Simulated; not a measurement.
# How long does PBE0 take for Hf2Si2?

Hf2Si2 has 4 atoms, and is taken here with a charge of +1 and with spin multiplicity 2. A run at the PBE0-D4/def2-TZVP level (154 basis functions) finished in 13 s, on 4 threads of an Arm Neoverse V2, building on an earlier run. Every run below took under a minute.

Neighbour distances: Hf–Hf 2.81 Å, Hf–Si 2.52 Å, Si–Si 2.73 Å. Single points, run with an electronic-structure code. Settings: def2-TZVP (154 functions); unrestricted; no search from other starts; core potential; started from an earlier run. Each run used 4 threads of an Arm Neoverse V2.

| Method | Energy (hartree) | Wall time |
| --- | --- | --- |
| PBE-D4 | −674.44778 | 4.1 s |
| r²SCAN-D4 | −674.65552 | 23 s |
| PBE0-D4 | −674.40258 | 13 s |

No ratio to PBE-D4 is drawn for r²SCAN-D4 or PBE0-D4, because of a start from an earlier run. ⟨S²⟩ of the unrestricted determinant reaches 1.00, against 0.75 for a pure spin state.

The PBE0-D4 run was launched with `dft run in.yaml --threads 4 --pin off --events-out ev --progress --plain --max-ram 3916MiB`.

Each time is the wall time of a single run on a host shared with other jobs, which makes it rough. The times of the program are those of a development build of December 2026. Results belong to these settings; their convergence is not shown here.
